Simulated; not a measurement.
# The cost of calculations on C5H12N

C5H12N (SMILES C=[N+](C)CCC) has 18 atoms, and is taken here with a charge of +1 and with spin multiplicity 1. A run at the r²SCAN-D4/def2-SVP level (144 basis functions) took 3.6 s, on 2 threads of an Intel Xeon at 2.7 GHz. Every run below took under ten seconds.

Neighbour distances: C–N 1.27 to 1.45 Å, C–C 1.52 to 1.54 Å, C–H 1.08 to 1.09 Å. Single points, run with an electronic-structure code. Each one ran with 2 threads of an Intel Xeon at 2.7 GHz.
- r²SCAN-D4 (def2-SVP, 144 functions; no search from other starts): 3.6 s; energy −251.90134 hartree
- HF (STO-3G, 42 functions): 0.60 s; energy −247.58012 hartree

No cost ratio is given, since the runs differ in settings.

The r²SCAN-D4/def2-SVP run was launched with `dft run input.yaml --threads 2 --pin off --max-ram 5220MiB --events-out events.jsonl --progress --plain --runs-dir runs`.

Each time is the wall time of a single run on a host shared with other jobs, which makes it rough. The program was a development build of December 2026, and later builds may differ in speed. Unless noted, its times include a search for a lower state from other starts. The results hold for the settings shown, and need not be converged.
